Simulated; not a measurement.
# What PBE and CCSD(T) cost for C2H3OS

C2H3OS has 7 atoms, and is taken here with a charge of −1 and with spin multiplicity 1. A run at the CCSD(T)/def2-TZVPPD level (216 basis functions) took 73 s, on 2 threads of an Intel Xeon Platinum 8259CL (Cascade Lake).

Neighbour distances: C–S 1.65 Å, C–C 1.22 Å, O–H 0.97 Å, C–H 1.06 Å. No bond of normal length joins C2HS and H2O, which come within 2.51 Å. Single points, run with an electronic-structure code. Settings: def2-TZVPPD (216 functions). Hardware for each run: 2 threads of an Intel Xeon Platinum 8259CL (Cascade Lake).
- PBE-D4: 3.1 s; energy −551.17528 hartree
- r²SCAN-D4: 4.7 s; energy −551.40756 hartree
- B3LYP-D4: 4.2 s; energy −551.55157 hartree
- PBE0-D4: 3.9 s; energy −551.20424 hartree, HOMO–LUMO gap 4.79 eV
- ωB97M-V: 11 s; energy −551.44082 hartree
- CCSD(T) (8 frozen orbitals): 73 s; energy −550.74990 hartree, correlation energy −0.81813 hartree

At the same numerical settings on the same kind of machine, r²SCAN-D4 took about 1.5 times as long as PBE-D4, ωB97M-V about 3.4 times and CCSD(T) about 24 times.

The CCSD(T) run was launched with `dft run in.yaml --threads 2 --pin off --events-out ev --progress --plain --max-ram 4352MiB`.

Each time is the wall time of a single run on a host shared with other jobs, which makes it rough. The times of the program are those of a development build of December 2026. Unless noted, its times include a search for a lower state from other starts. Results belong to these settings; their convergence is not shown here.
